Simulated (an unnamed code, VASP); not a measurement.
# Si24F4 at 2 levels of theory: results, times and hardware

The system is a slab of composition Si24F4. A run at the HSE06 level (28 atoms, 4×3×1 k mesh) took 27 s in the unnamed code, on one NVIDIA GB300 GPU and 8 threads of an Arm Neoverse V2.

Cell: 28 atoms, edges of 3.842, 5.433 and 36.629 Å, angles of 90°. Single point with forces, populations and analysis of states, computed with the unnamed code. Settings: plane waves to 420 eV with PAW; a 4×3×1 k mesh; no spin polarisation. HSE06 took 27 s on one NVIDIA GB300 GPU and 8 threads of an Arm Neoverse V2. Result: gap 1.36 eV, largest force 0.406 eV/Å.

The cell is the same as above. Single point with forces and stress, run with VASP 6.6.1. Settings: plane waves to 520 eV with PAW (F, Si); a 6×4×1 k mesh; no spin polarisation. PBEsol result: gap 0.62 eV, largest force 0.263 eV/Å.

Each time is the wall time of a single run on a host shared with other jobs, which makes it rough. Other jobs may have used the GPU too. The times of the unnamed code are those of a development build of December 2026. Gaps lie between the cell's highest filled and lowest empty level on the k mesh. The results hold for the settings shown, and need not be converged.
